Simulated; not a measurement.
# The cost of calculations on Mg32PSe31

The system is a supercell of composition Mg32PSe31 with a charge of +1 per cell. A run at the HSE06 level (64 atoms, 1×1×1 shifted k mesh) finished in 1.8 min, on one NVIDIA GB300 GPU and 8 threads of an Arm Neoverse V2.

Cell: 64 atoms, edges of 10.899 Å, angles of 90°, 20.23 Å³ per atom. Single point with forces, populations and analysis of states, computed with an electronic-structure code. Settings: plane waves to 420 eV with PAW; a 1×1×1 shifted k mesh; spin-polarised; symmetry off. HSE06 took 1.8 min on one NVIDIA GB300 GPU and 8 threads of an Arm Neoverse V2. Result: largest force 0.282 eV/Å.

At one k point in this cell, the results of HSE06 may be off.

Starting cell: 64 atoms, edges of 10.899 Å, angles of 90°, 20.23 Å³ per atom. Its atoms' positions may differ from those above. Relaxation of the atoms, computed with an electronic-structure code. Further output: populations. Settings: plane waves to 420 eV with PAW; a 1×1×1 shifted k mesh; spin-polarised; symmetry off. PBEsol took 9.1 s on one NVIDIA GB300 GPU and 8 threads of an Arm Neoverse V2. Result: gap 0.24 eV, net moment 2.00 μB.

The HSE06 run was launched with `dft run in.yaml --threads 8 --pin off --max-ram 118750MiB --runs-dir r --events-out ev --progress --plain --backend cuda --devices 0,`.

Times are wall-clock times, each measured once on a shared host, where other jobs can slow it. Other jobs may have used the GPU too. The times of the program are those of a development build of December 2026. With spin, its times can include a search for a lower state. Gaps lie between the cell's highest filled and lowest empty level on the k mesh. The results hold for the settings shown, and need not be converged.
